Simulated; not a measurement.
# The cost of calculations on C6H7PS

C6H7PS (SMILES CSc1cccpc1) has 15 atoms, and is taken here as neutral and with spin multiplicity 1. A run at the CCSD(T)/def2-SVP level (155 basis functions) took 41 s, on 4 threads of an Arm Neoverse V1.

Neighbour distances: C–S 1.78 to 1.81 Å, C–P 1.74 to 1.75 Å, C–C 1.39 to 1.41 Å, C–H 1.09 to 1.10 Å. Single points, computed with an electronic-structure code. Each one ran with 4 threads of an Arm Neoverse V1.

| Method | Basis | Energy (hartree) | Correlation energy (hartree) | Wall time | Notes |
| --- | --- | --- | --- | --- | --- |
| MP2 | def2-TZVPP (368 functions) | −970.92385 | −1.28988 | 15 s | 16 frozen orbitals |
| CCSD(T) | def2-SVP (155 functions) | −970.27584 | −1.15322 | 41 s | 16 frozen orbitals |

No cost ratio is given, since the runs differ in settings.

Another geometry was used too. Neighbour distances: C–S 1.77 to 1.81 Å, C–P 1.73 Å, C–C 1.38 to 1.40 Å, C–H 1.08 to 1.09 Å. Single point, run with an electronic-structure code. Settings: def2-SVP (155 functions); no search from other starts. r²SCAN-D4 took 2.5 s on 4 threads of an Arm Neoverse V1. Result: energy −971.79464 hartree.

The CCSD(T)/def2-SVP run was launched with `dft run input.yaml --threads 4 --pin off --max-ram 7830MiB --events-out events.jsonl --progress --plain --runs-dir runs`.

Times are wall-clock times, each measured once on a host shared with other jobs, which makes it rough. The program was a development build of December 2026, and later builds may differ in speed. Unless noted, its times include a search for a lower state from other starts. The results hold for the settings shown, and need not be converged.
